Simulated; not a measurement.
# Al7P7H20 at 2 levels of theory: results, times and hardware

Al7P7H20 has 34 atoms, and is taken here with a charge of +1 and with spin multiplicity 2. A run at the PBE0-D4/def2-TZVP level (638 basis functions) needed 21 s, on one NVIDIA H100 GPU and 2 threads of an AMD EPYC 7R13 (Zen 3).

Neighbour distances: Al–P 2.37 to 2.48 Å, P–H 1.43 to 1.44 Å, Al–H 1.59 to 1.61 Å. Single points, computed with an electronic-structure code. Settings: def2-TZVP (638 functions); unrestricted; no search from other starts; density fitting. Each one ran with one NVIDIA H100 GPU and 2 threads of an AMD EPYC 7R13 (Zen 3).

| Method | Energy (hartree) | Wall time | Notes |
| --- | --- | --- | --- |
| PBE-D4 | −4096.63182 | 14 s | started from an earlier run |
| PBE0-D4 | −4097.01021 | 21 s |  |

No cost ratio is given, since the runs differ in settings.

The PBE0-D4 run was launched with `dft run in.yaml --threads 2 --pin off --events-out ev --progress --plain --max-ram 32768MiB --backend cuda --devices 0, --max-vram 18GiB`.

Times are wall-clock times, each measured once on a shared host, where other jobs can slow it. Other jobs may have used the GPU too. The times of the program are those of a development build of December 2026. Results belong to these settings; their convergence is not shown here.
